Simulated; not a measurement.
# The cost of calculations on C5H9

C5H9 (SMILES C=C[C+](C)C) has 14 atoms, and is taken here with a charge of +1 and with spin multiplicity 1. A run at the MP2/def2-QZVPP level (550 basis functions) took 90 s, on 4 threads of an Intel Xeon at 2.5 GHz (Skylake/Cascade Lake). Every run below took under ten minutes.

Neighbour distances: C–C 1.35 to 1.46 Å, C–H 1.08 to 1.10 Å. Single points, run with an electronic-structure code. Each one ran with 4 threads of an Intel Xeon at 2.5 GHz (Skylake/Cascade Lake).

| Method | Basis | Energy (hartree) | Correlation energy (hartree) | Wall time | Notes |
| --- | --- | --- | --- | --- | --- |
| LDA | def2-TZVPP | −193.84416 | – | 6.1 s |  |
| PBE-D4 | def2-TZVPP | −195.44311 | – | 7.7 s |  |
| r²SCAN-D4 | def2-TZVPP | −195.58935 | – | 9.3 s |  |
| B3LYP-D4 | def2-TZVPP | −195.73665 | – | 7.8 s |  |
| PBE0-D4 | def2-SVP (115 functions) | −195.25928 | – | 3.3 s |  |
| ωB97M-V | def2-TZVPP | −195.59959 | – | 20 s |  |
| B2PLYP | def2-TZVPP | −195.52242 | – | 26 s | 5 frozen orbitals |
| MP2 | def2-QZVPP (550 functions) | −195.23700 | −0.85271 | 90 s | 5 frozen orbitals |
| CCSD(T) | def2-TZVPP | −195.26593 | −0.89064 | 5.6 min | 5 frozen orbitals |

At the same numerical settings on the same kind of machine, ωB97M-V/def2-TZVPP took about 2.6 times as long as PBE-D4/def2-TZVPP, B2PLYP/def2-TZVPP about 3.3 times and CCSD(T)/def2-TZVPP about 44 times. No ratio to PBE-D4/def2-TZVPP is drawn for PBE0-D4/def2-SVP or MP2/def2-QZVPP, since the runs differ in settings.

The MP2/def2-QZVPP run was launched with `dft run input.yaml --threads 4 --pin off --max-ram 10240MiB --backend cpu --events-out ev --progress --plain --runs-dir out`.

Each time is the wall time of a single run on a shared host, where other jobs can slow it. The program was a development build of December 2026, and later builds may differ in speed. Unless noted, its times include a search for a lower state from other starts. Results belong to these settings; their convergence is not shown here.
